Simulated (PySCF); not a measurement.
# How long does B3LYP take for CeH8O4?

CeH8O4 has 13 atoms, and is taken here with a charge of +3 and with spin multiplicity 2. A run at the B3LYP level (174 basis functions) needed 16 s in PySCF, on 4 threads of an Arm Neoverse V1, building on an earlier run. Every run below took under a minute.

Neighbour distances: Ce–O 2.37 Å, O–H 0.98 Å. Single points with forces, run with PySCF 2.14.0. Settings: Ce def2-SVP with ECP28, O def2-SVP, H def2-SVP (174 functions); unrestricted; density fitting; started from an earlier run. Each one ran with 4 threads of an Arm Neoverse V1.
- HF: 8.0 s; energy −776.61115 hartree
- B3LYP: 16 s; energy −779.65844 hartree
- CAM-B3LYP: 21 s; energy −779.45276 hartree

No ratio to HF is drawn for B3LYP or CAM-B3LYP, because of a start from an earlier run.

The B3LYP run was launched with `OMP_NUM_THREADS=4 python run.py`.

Each time is the wall time of a single run on a shared host, where other jobs can slow it. The results hold for the settings shown, and need not be converged.
